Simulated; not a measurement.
# Ga4SbP3: results and run times by method

The system is a crystal of composition Ga4SbP3. A run at the HSE06 level (8 atoms, 4×2×4 k mesh) needed 2.8 min, on 4 threads of an Arm Neoverse V1. Every run below took under five minutes.

Cell: 8 atoms, space group Pmm2, edges of 3.973, 7.954 and 5.610 Å, angles of 90°, 22.16 Å³ per atom. Single points with forces, stress and bands on a path, computed with an electronic-structure code. Settings: no spin polarisation. Each one ran with 4 threads of an Arm Neoverse V1.
- PBE (plane waves to 420 eV with PAW; 6×4×4 mesh; also fields on a grid): 28 s; gap 0.52 eV, pressure 2.3 GPa, largest force 0.080 eV/Å
- r²SCAN (plane waves to 500 eV with PAW; 6×4×4 mesh; also fields on a grid): 24 s; gap 0.85 eV, pressure 0.0 GPa, largest force 0.001 eV/Å
- HSE06 (plane waves to 420 eV with PAW; 4×2×4 mesh): 2.8 min; gap 1.22 eV, pressure 0.6 GPa, largest force 0.043 eV/Å
- PBE0 (plane waves to 420 eV with PAW; 4×2×4 mesh): 2.9 min; gap 1.87 eV, pressure 0.3 GPa, largest force 0.043 eV/Å

No ratio to PBE is drawn for r²SCAN, HSE06 or PBE0, since the runs differ in settings.

Starting cell: 8 atoms, space group Pmm2, edges of 4.016, 8.039 and 5.669 Å, angles of 90°, 22.88 Å³ per atom. Relaxation of cell and atoms, computed with an electronic-structure code. Settings: plane waves to 500 eV with PAW; a 6×4×4 k mesh; no spin polarisation. r²SCAN took 66 s on 4 threads of an Arm Neoverse V2. Result: relaxed volume 22.16 Å³/atom, gap 0.85 eV.

The HSE06 run was launched with `dft run input.yaml --threads 4 --pin off --max-ram 6451MiB --backend cpu --events-out ev --progress --plain --runs-dir out`.

Times are wall-clock times, each measured once on a shared host, where other jobs can slow it. The program was a development build of December 2026, and later builds may differ in speed. Gaps are read on the k mesh, which can miss the band edges. Results belong to these settings; their convergence is not shown here.
